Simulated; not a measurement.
# The cost of calculations on C6O6V

C6O6V has 13 atoms, and is taken here as neutral and with spin multiplicity 2. A run at the MP2/def2-SVP level (199 basis functions) finished in 11 s, on 4 threads of an Intel Xeon Platinum 8375C (Ice Lake), building on an earlier run.

Neighbour distances: V–C 1.99 Å, C–O 1.16 Å. Single points, run with an electronic-structure code. Settings: unrestricted; no search from other starts; started from an earlier run. Each run used 4 threads of an Intel Xeon Platinum 8375C (Ice Lake).

| Method | Basis | Energy (hartree) | Correlation energy (hartree) | Wall time | Notes |
| --- | --- | --- | --- | --- | --- |
| PBE-D4 | def2-TZVP (417 functions) | −1623.46060 | – | 13 s |  |
| B97M-V | def2-TZVP (417 functions) | −1624.00485 | – | 38 s |  |
| r²SCAN-D4 | def2-TZVP (417 functions) | −1624.01222 | – | 26 s | also forces |
| HF | STO-3G (78 functions) | −1600.46699 | – | 2.7 s |  |
| PBE0-D4 | def2-TZVP (417 functions) | −1623.38946 | – | 43 s |  |
| MP2 | def2-SVP (199 functions) | −1620.82734 | −2.24414 | 11 s | 17 frozen orbitals |

No ratio to PBE-D4/def2-TZVP is drawn for the higher levels, because of different settings or a start from an earlier run. ⟨S²⟩ of the unrestricted determinant reaches 2.35, against 0.75 for a pure spin state.

The MP2/def2-SVP run was launched with `dft run in.yaml --threads 4 --pin off --events-out ev --progress --plain --max-ram 9574MiB`.

Times are wall-clock times, each measured once on a shared host, where other jobs can slow it. The times of the program are those of a development build of December 2026. Results belong to these settings; their convergence is not shown here.
